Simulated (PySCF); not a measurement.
# C5H7F5Si: results and run times by method

C5H7F5Si (SMILES FC(F)(F)C(F)(F)C1C[SiH2]C1) has 18 atoms, and is taken here as neutral and with spin multiplicity 1. An NMR calculation at the PBE0/pcSseg-1 level (229 basis functions) needed 89 s in PySCF, on 1 thread of an Arm Neoverse N1. Every run below took under ten minutes.

Neighbour distances include: Si–C 1.90 Å, C–F 1.33 to 1.35 Å, C–C 1.51 to 1.55 Å, Si–H 1.49 Å. NMR calculations, computed with PySCF 2.14.0 (with in-house routines). Settings: density fitting. Hardware for each run: 1 thread of an Arm Neoverse N1.
- PBE0 (pcSseg-1, 229 functions; continuum solvent, water): 89 s; mean C shielding 124.3 ppm, mean H shielding 28.66 ppm, HOMO–LUMO gap 8.78 eV
- mPW1PW91 (pcSseg-2, 501 functions): 6.3 min; mean C shielding 120.9 ppm, mean H shielding 28.73 ppm, HOMO–LUMO gap 8.41 eV

No cost ratio is given, since the runs differ in settings.

Times are wall-clock times, each measured once on a host shared with other jobs, which makes it rough. The results hold for the settings shown, and need not be converged.
